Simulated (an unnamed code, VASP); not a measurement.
# Timings for KLiC4N6: PBE and r²SCAN

The system is a periodic cell of composition KLiC4N6. A run at the r²SCAN level (24 atoms, 6×6×6 k mesh) took 2.5 min in the unnamed code, on 1 thread of an Intel Xeon Platinum 8488C (Sapphire Rapids).

Cell: 24 atoms, space group I4/mcm, edges of 8.775 Å, angles of 131°, 131° and 71.9°, 15.71 Å³ per atom. Single points with forces, stress, populations and field gradients, run with the unnamed code. Settings: a 6×6×6 k mesh; no spin polarisation. Hardware for each run: 1 thread of an Intel Xeon Platinum 8488C (Sapphire Rapids).

| Method | Basis | Gap (eV) | Pressure (GPa) | Largest force (eV/Å) | Wall time |
| --- | --- | --- | --- | --- | --- |
| PBE | PAW, 420 eV | 4.52 | −0.2 | 0.213 | 92 s |
| r²SCAN | PAW, 500 eV | 4.91 | −3.0 | 1.066 | 2.5 min |

No cost ratio is given, since the runs differ in settings.

The cell is the same as above. Single point with forces, stress and field gradients, computed with VASP 6.6.1. Settings: plane waves to 720 eV with PAW (C, K_sv, Li_sv, N); a 6×6×6 k mesh; no spin polarisation. r²SCAN result: gap 4.93 eV, pressure −2.6 GPa, largest force 0.660 eV/Å.

The forces show that the atoms are well away from equilibrium.

The r²SCAN (unnamed code) run was launched with `dft run input.yaml --threads 1 --pin off --max-ram 2560MiB --backend cpu --events-out ev --progress --plain --runs-dir out`.

Times are wall-clock times, each measured once on a host shared with other jobs, which makes it rough. The times of the unnamed code are those of a development build of December 2026. Gaps are read on the k mesh, which can miss the band edges. The results hold for the settings shown, and need not be converged.
